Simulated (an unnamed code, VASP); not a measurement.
# Ga2SbP3: results and run times by method

The system is a crystal of composition Ga2SbP3. A relaxation of cell and atoms at the r²SCAN+rVV10 level (6 atoms, 6×6×6 k mesh) finished in 62 min in VASP, with 1 MPI rank on an AMD EPYC (Zen 5).

Starting cell: 6 atoms, space group Cmmm, edges of 6.401, 6.401 and 3.947 Å, angles of 90°, 90° and 131.7°, 20.14 Å³ per atom. Relaxation of cell and atoms, run with VASP 6.6.1. Settings: plane waves to 600 eV with PAW (Ga_d, P, Sb); a 6×6×6 k mesh; no spin polarisation. r²SCAN+rVV10 took 62 min with 1 MPI rank on an AMD EPYC (Zen 5). Result: relaxed volume 20.26 Å³/atom, no gap.

The time of r²SCAN+rVV10 includes a first step with PBE, which took 2.4 min.

Starting cell: 12 atoms, space group P1, edges of 6.307, 6.355 and 7.885 Å, angles of 91°, 90.1° and 131.7°, 19.66 Å³ per atom. Relaxation of cell and atoms, run with the unnamed code. Further output: fields on a grid. Settings: plane waves to 420 eV with PAW; a 4×4×2 k mesh; no spin polarisation; PBEsol. Result: relaxed volume 21.23 Å³/atom, no gap.

Each step of the r²SCAN+rVV10 run was launched with `mpirun -np 1 vasp_std > vasp.out`.

Times are wall-clock times, each measured once on a shared host, where other jobs can slow it. The results hold for the settings shown, and need not be converged.
